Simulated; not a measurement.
# AlB2H2Cl at 6 levels of theory: results, times and hardware

AlB2H2Cl has 6 atoms, and is taken here as neutral and with spin multiplicity 1. A run at the CCSD(T)/def2-TZVPP level (174 basis functions) finished in 18 s, on 2 threads of an Arm Neoverse V2. Every run below took under a minute.

Neighbour distances: Al–Cl 2.08 Å, Al–B 1.93 to 2.27 Å, B–B 1.53 Å, B–H 1.19 to 1.40 Å. Single points, run with an electronic-structure code. Settings: def2-TZVPP (174 functions). Hardware for each run: 2 threads of an Arm Neoverse V2.
- PBE-D4: 1.5 s; energy −753.12989 hartree
- r²SCAN-D4: 3.2 s; energy −753.44252 hartree
- B3LYP-D4: 2.1 s; energy −753.58052 hartree
- PBE0-D4: 1.9 s; energy −753.19682 hartree, HOMO–LUMO gap 5.16 eV
- ωB97M-V: 7.0 s; energy −753.46462 hartree
- CCSD(T) (12 frozen orbitals): 18 s; energy −752.46478 hartree, correlation energy −0.53547 hartree

At the same numerical settings on the same kind of machine, r²SCAN-D4 took about 2.1 times as long as PBE-D4, ωB97M-V about 4.7 times and CCSD(T) about 12 times.

The CCSD(T) run was launched with `dft run in.yaml --threads 2 --pin off --events-out ev --progress --plain --max-ram 4352MiB`.

Times are wall-clock times, each measured once on a host shared with other jobs, which makes it rough. The program was a development build of December 2026, and later builds may differ in speed. Unless noted, its times include a search for a lower state from other starts. The results hold for the settings shown, and need not be converged.
